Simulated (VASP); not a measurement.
BeCrO4 at 2 levels of theory: results, times and hardware

The system is a periodic cell of composition BeCrO4. A run at the r²SCAN level (24 atoms, 4×4×5 k mesh) finished in 22 min in VASP, with 4 MPI ranks on an Intel Xeon Platinum 8375C (Ice Lake).

Cell: 24 atoms, space group C2/m, edges of 7.165, 7.165 and 5.721 Å, angles of 102.3°, 102.3° and 81.4°, 11.62 Å³ per atom. Single points with forces, stress and field gradients, computed with VASP 6.6.1. Settings: a 4×4×5 k mesh; no spin polarisation.

Method  Basis                       Gap (eV)  Pressure (GPa)  Largest force (eV/Å)  Wall time  Hardware
PBE     PAW (Be, Cr_pv, O), 520 eV  1.96      −1.7            0.526                 7.6 min    1 × NVIDIA H100 + 1 MPI rank, AMD EPYC 7R13 (Zen 3)
r²SCAN  PAW (Be, Cr_pv, O), 580 eV  2.20      −6.0            0.871                 22 min     4 MPI ranks, Intel Xeon Platinum 8375C (Ice Lake)

No cost ratio is given, since the runs differ in hardware and settings. The forces show that the atoms are well away from equilibrium. The time of r²SCAN includes a first step with PBE, which took 6.3 min. A busy host probably lengthened the run of PBE.

Each step of the r²SCAN run was launched with:
    mpirun -np 4 vasp_std > vasp.out

Times are wall-clock times, each measured once on a host shared with other jobs, which makes it rough. Other jobs may have used the GPU too. Gaps are read on the k mesh, which can miss the band edges. The results hold for the settings shown, and need not be converged.
